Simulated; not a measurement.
# CH5AlClGa: results and run times by method

CH5AlClGa has 9 atoms, and is taken here with a charge of +1 and with spin multiplicity 2. A run at the CCSD(T)/def2-TZVPP level (233 basis functions) took 7.5 s, on one NVIDIA H100 GPU and 2 threads of an AMD EPYC 7R13 (Zen 3). Every run below took under a minute.

Neighbour distances include: Ga–Al 2.51 Å, Al–Cl 2.12 Å, Al–C 1.95 Å, Ga–H 1.58 Å. Single points, computed with an electronic-structure code. Settings: unrestricted.

| Method | Basis | Energy (hartree) | Correlation energy (hartree) | Wall time | Hardware | Notes |
| --- | --- | --- | --- | --- | --- | --- |
| PBE-D4 | def2-TZVPP (233 functions) | −2667.70627 | – | 10 s | 2 threads, AMD EPYC 7R13 (Zen 3) |  |
| r²SCAN-D4 | def2-TZVPP (233 functions) | −2668.28403 | – | 19 s | 2 threads, AMD EPYC 7R13 (Zen 3) |  |
| B3LYP-D4 | def2-TZVPP (233 functions) | −2668.47806 | – | 13 s | 2 threads, AMD EPYC 7R13 (Zen 3) |  |
| PBE0-D4 | def2-TZVPP (233 functions) | −2667.80701 | – | 12 s | 2 threads, AMD EPYC 7R13 (Zen 3) |  |
| ωB97M-V | def2-TZVPP (233 functions) | −2668.19033 | – | 27 s | 2 threads, AMD EPYC 7R13 (Zen 3) |  |
| B2PLYP | def2-TZVPP (233 functions) | −2667.71625 | – | 16 s | 2 threads, AMD EPYC 7R13 (Zen 3) | 20 frozen orbitals |
| MP2 | def2-QZVPP (436 functions) | −2666.22965 | −0.92545 | 9.0 s | 1 × NVIDIA H100 + 2 threads, AMD EPYC 7R13 (Zen 3) | 20 frozen orbitals |
| CCSD(T) | def2-TZVPP (233 functions) | −2665.95886 | −0.71749 | 7.5 s | 1 × NVIDIA H100 + 2 threads, AMD EPYC 7R13 (Zen 3) | 20 frozen orbitals |

No ratio to PBE-D4/def2-TZVPP is drawn for the higher levels, because of different hardware or settings or searches for a lower state.

The CCSD(T)/def2-TZVPP run was launched with `dft run in.yaml --threads 2 --pin off --events-out ev --progress --plain --max-ram 32768MiB --backend cuda --devices 0, --max-vram 18GiB`.

Each time is the wall time of a single run on a host shared with other jobs, which makes it rough. Other jobs may have used the GPU too. The times of the program are those of a development build of December 2026. Unless noted, its times include a search for a lower state from other starts. Results belong to these settings; their convergence is not shown here.
